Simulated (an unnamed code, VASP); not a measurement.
# What r²SCAN cost for Bi2N4Te

The system is a periodic cell of composition Bi2N4Te. A relaxation of cell and atoms at the r²SCAN+rVV10 level (7 atoms, 4×4×6 k mesh) finished in 1.8 h in VASP, with 1 MPI rank on an Intel Xeon.

Starting cell: 7 atoms, edges of 6.251, 6.251 and 3.767 Å, angles of 107.6°, 107.6° and 57.5°, 16.65 Å³ per atom. Relaxation of cell and atoms, run with VASP 6.6.1. Settings: plane waves to 660 eV with PAW (Bi_d, N, Te); a 4×4×6 k mesh; no spin polarisation. r²SCAN+rVV10 took 1.8 h with 1 MPI rank on an Intel Xeon. Result: relaxed volume 16.72 Å³/atom, no gap.

The time of r²SCAN+rVV10 includes a first relaxation with PBE, which took 24 min.

Starting cell: 7 atoms, space group P1, edges of 6.190, 6.282 and 3.712 Å, angles of 108.1°, 107.8° and 57.4°, 16.25 Å³ per atom. Relaxation of cell and atoms, computed with the unnamed code. Further output: fields on a grid. Settings: plane waves to 420 eV with PAW; a 4×4×6 k mesh; no spin polarisation. PBEsol result: relaxed volume 15.94 Å³/atom, no gap.

Each step of the r²SCAN+rVV10 run was launched with `mpirun -np 1 vasp_std > vasp.out`.

Each time is the wall time of a single run on a shared host, where other jobs can slow it. Results belong to these settings; their convergence is not shown here.
